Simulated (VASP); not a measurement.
# Timings for Na2Cu2Te2: PBEsol and r²SCAN

The system is a slab of composition Na2Cu2Te2. A run at the r²SCAN level (6 atoms, 3×4×1 shifted k mesh) finished in 24 min in VASP, with 1 MPI rank on an AMD EPYC (Zen 5).

Cell: 6 atoms, edges of 7.113, 4.479 and 16.436 Å, angles of 90°. Single point with forces, stress and populations, run with VASP 6.6.1. Settings: plane waves to 580 eV with PAW (Cu, Na_pv, Te); a 3×4×1 shifted k mesh; spin-polarised. r²SCAN took 24 min with 1 MPI rank on an AMD EPYC (Zen 5). Result: gap 1.47 eV, largest force 1.168 eV/Å.

The forces show that the atoms are well away from equilibrium. The time of r²SCAN includes a first step with PBE, which took 6.7 min.

Another structure of this composition: 6 atoms, edges of 4.350, 4.306 and 23.266 Å, angles of 90°, 90° and 91.1°. Single point with forces, stress, populations and fields on a grid, computed with VASP 6.6.1. Settings: plane waves to 520 eV with PAW (Cu, Na_pv, Te); a 4×4×1 k mesh; spin-polarised. PBEsol took 6.8 min with 1 MPI rank on an Intel Xeon 6975P-C (Granite Rapids). Result: no gap, largest force 1.419 eV/Å, net moment 0.37 μB.

The forces show that the atoms are well away from equilibrium.

Each step of the r²SCAN run was launched with `mpirun -np 1 vasp_std > vasp.out`.

Each time is the wall time of a single run on a host shared with other jobs, which makes it rough. Gaps lie between the cell's highest filled and lowest empty level on the k mesh. The results hold for the settings shown, and need not be converged.
